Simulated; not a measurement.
# ZnO2F2: results and run times by method

The system is a periodic cell of composition ZnO2F2. A relaxation of cell and atoms at the r²SCAN level (10 atoms, 6×4×2 k mesh) took 26 min, on 1 thread of an Arm Neoverse V2.

Starting cell: 10 atoms, space group P-1, edges of 3.035, 6.596 and 8.286 Å, angles of 102.5°, 99.6° and 91.9°, 15.93 Å³ per atom. Relaxations of cell and atoms, computed with an electronic-structure code. Further output: populations. Settings: a 6×4×2 k mesh; spin-polarised. Each one ran with 1 thread of an Arm Neoverse V2.

| Method | Basis | Relaxed volume (Å³/atom) | Gap (eV) | Net moment (μB) | Wall time |
| --- | --- | --- | --- | --- | --- |
| PBE | PAW, 420 eV | 17.28 | 1.84 | 4.00 | 10 min |
| r²SCAN | PAW, 500 eV | 14.03 | 2.68 | 4.00 | 26 min |

No cost ratio is given, since the runs differ in settings.

The r²SCAN run was launched with `dft run input.yaml --threads 1 --pin off --max-ram 3072MiB --backend cpu --events-out ev --progress --plain --runs-dir out`.

Each time is the wall time of a single run on a host shared with other jobs, which makes it rough. The program was a development build of December 2026, and later builds may differ in speed. Gaps are read on the k mesh, which can miss the band edges. Some runs may not have reached the lowest state. Results belong to these settings; their convergence is not shown here.
